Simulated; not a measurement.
# Pb4S4: results and run times by method

Pb4S4 has 8 atoms, and is taken here as neutral and with spin multiplicity 3, which need not be its ground state. A run at the PBE0-D4/def2-SVP level (176 basis functions) finished in 23 s, on 4 threads of an Arm Neoverse V1.

Neighbour distances: Pb–Pb 3.26 Å, Pb–S 2.62 to 2.77 Å. Single points, run with an electronic-structure code. Settings: def2-SVP (176 functions); unrestricted; no search from other starts; core potential. Each one ran with 4 threads of an Arm Neoverse V1.
- PBE-D4 (started from an earlier run): 11 s; energy −2363.55666 hartree
- PBE0-D4: 23 s; energy −2363.53520 hartree
- r²SCAN0-D4 (started from an earlier run): 34 s; energy −2364.07437 hartree

No ratio to PBE-D4 is drawn for PBE0-D4 or r²SCAN0-D4, because of different settings or a start from an earlier run.

The PBE0-D4 run was launched with `dft run in.yaml --threads 4 --pin off --events-out ev --progress --plain --max-ram 6963MiB`.

Times are wall-clock times, each measured once on a host shared with other jobs, which makes it rough. The program was a development build of December 2026, and later builds may differ in speed. Results belong to these settings; their convergence is not shown here.
